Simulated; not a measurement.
# CH3BrSn at 2 levels of theory: results, times and hardware

CH3BrSn (SMILES [CH3][Sn][Br]) has 6 atoms, and is taken here as neutral and with spin multiplicity 3, which need not be its ground state. A run at the PBE0/def2-TZVPD level (177 basis functions) needed 20 s, on 1 thread of an Arm Neoverse V1.

Neighbour distances: Sn–Br 2.53 Å, Sn–C 2.23 Å, C–H 1.10 Å. Single point with forces, run with an electronic-structure code. Settings: def2-TZVPD (177 functions); unrestricted; core potential. PBE0 took 20 s on 1 thread of an Arm Neoverse V1. Result: energy −2828.02992 hartree, dipole 3.24 D.

Another geometry was used too. Neighbour distances: Sn–Br 2.53 Å, Sn–C 2.27 Å, C–H 1.09 Å. Single point, computed with an electronic-structure code. Settings: def2-SVP (87 functions); unrestricted; no search from other starts; core potential. r²SCAN-D4 took 6.3 s on 1 thread of an Arm Neoverse V1. Result: energy −2828.04820 hartree.

The PBE0/def2-TZVPD run was launched with `dft run input.yaml --threads 1 --pin off --max-ram 2610MiB --events-out events.jsonl --progress --plain --runs-dir runs`.

Times are wall-clock times, each measured once on a shared host, where other jobs can slow it. The program was a development build of December 2026, and later builds may differ in speed. Unless noted, its times include a search for a lower state from other starts. Results belong to these settings; their convergence is not shown here.
